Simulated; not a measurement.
# Si4H8F at 2 levels of theory: results, times and hardware

Si4H8F (SMILES F[SiH2][SiH]([SiH2+])[SiH3]) has 13 atoms, and is taken here with a charge of +1 and with spin multiplicity 1. A run at the r²SCAN-D4/def2-SVP level (126 basis functions) finished in 3.6 s, on 2 threads of an Arm Neoverse V2. Every run below took under ten seconds.

Neighbour distances: Si–Si 2.35 to 2.39 Å, Si–F 1.62 Å, Si–H 1.45 to 1.49 Å. Single points, run with an electronic-structure code. Each one ran with 2 threads of an Arm Neoverse V2.
- r²SCAN-D4 (def2-SVP, 126 functions; no search from other starts): 3.6 s; energy −1261.75152 hartree, HOMO–LUMO gap 2.51 eV
- HF (STO-3G, 49 functions): 0.26 s; energy −1244.95691 hartree

No cost ratio is given, since the runs differ in settings.

The r²SCAN-D4/def2-SVP run was launched with `dft run input.yaml --threads 2 --pin off --max-ram 4350MiB --events-out events.jsonl --progress --plain --runs-dir runs`.

Times are wall-clock times, each measured once on a shared host, where other jobs can slow it. The times of the program are those of a development build of December 2026. Unless noted, its times include a search for a lower state from other starts. Results belong to these settings; their convergence is not shown here.
